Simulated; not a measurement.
# Timings for BHOClF2: r²SCAN and PBE0

BHOClF2 has 6 atoms, and is taken here as neutral and with spin multiplicity 2. A geometry optimisation at the PBE0-D4/def2-SVP level (79 basis functions) needed 3.1 min, on 2 threads of an Arm Neoverse V2. Every run below took under five minutes.

Neighbour distances at the start: Cl–F 1.59 Å, B–F 1.31 Å, B–O 1.33 Å, O–H 0.96 Å. No bond of normal length joins BHOF and ClF, which come within 3.05 Å. Geometry optimisation, computed with an electronic-structure code. Settings: def2-SVP (79 functions); unrestricted. PBE0-D4 took 3.1 min on 2 threads of an Arm Neoverse V2. Result: energy −759.85544 hartree, dipole 2.05 D.

Neighbour distances at the start: Cl–F 1.60 Å, B–F 1.31 Å, B–O 1.33 Å, O–H 0.97 Å. No bond of normal length joins BHOF and ClF, which come within 3.04 Å. Geometry optimisation, computed with an electronic-structure code. Settings: def2-SVP (79 functions); unrestricted. r²SCAN took 1.9 min on 4 threads of an Arm Neoverse V1. Result: energy −760.13708 hartree, dipole 1.99 D.

The PBE0-D4 run was launched with `dft run input.yaml --threads 2 --pin off --max-ram 3072MiB --backend cpu --events-out ev --progress --plain --runs-dir out`.

Each time is the wall time of a single run on a host shared with other jobs, which makes it rough. The program was a development build of December 2026, and later builds may differ in speed. Unless noted, its times include a search for a lower state from other starts. Results belong to these settings; their convergence is not shown here.
